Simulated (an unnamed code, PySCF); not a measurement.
The cost of calculations on C5H12S

C5H12S (SMILES CSCC(C)C) has 18 atoms, and is taken here as neutral and with spin multiplicity 1. An NMR calculation at the B3LYP/aug-cc-pVDZ level (250 basis functions) finished in 65 s in PySCF, on 1 thread of an Intel Xeon Platinum 8488C (Sapphire Rapids).

Neighbour distances: C–S 1.82 Å, C–C 1.53 Å, C–H 1.08 to 1.10 Å. NMR calculations, run with PySCF 2.14.0 (with in-house routines). Settings: density fitting. Each one ran with 1 thread of an Intel Xeon Platinum 8488C (Sapphire Rapids).

Method   Basis                        Mean C shielding (ppm)  Mean H shielding (ppm)  HOMO–LUMO gap (eV)  Wall time  Notes
HCTH407  IGLO-II (217 functions)      155.4                   30.43                   5.14                21 s
B3LYP    aug-cc-pVDZ (250 functions)  164.7                   30.22                   5.95                65 s       continuum solvent, methanol
PBE0     pcSseg-1 (169 functions)     158.0                   30.21                   7.48                19 s       also field gradients

No ratio to HCTH407/IGLO-II is drawn for B3LYP/aug-cc-pVDZ or PBE0/pcSseg-1, since the runs differ in settings.

Neighbour distances: C–S 1.82 Å, C–C 1.53 Å, C–H 1.08 to 1.10 Å. Single point, computed with the unnamed code. Settings: def2-SVP (148 functions); no search from other starts. r²SCAN-D4 result: energy −595.52720 hartree.

The r²SCAN-D4/def2-SVP run was launched with:
    dft run input.yaml --threads 4 --pin off --max-ram 8700MiB --events-out events.jsonl --progress --plain --runs-dir runs

Times are wall-clock times, each measured once on a shared host, where other jobs can slow it. The unnamed code was a development build of December 2026. Results belong to these settings; their convergence is not shown here.
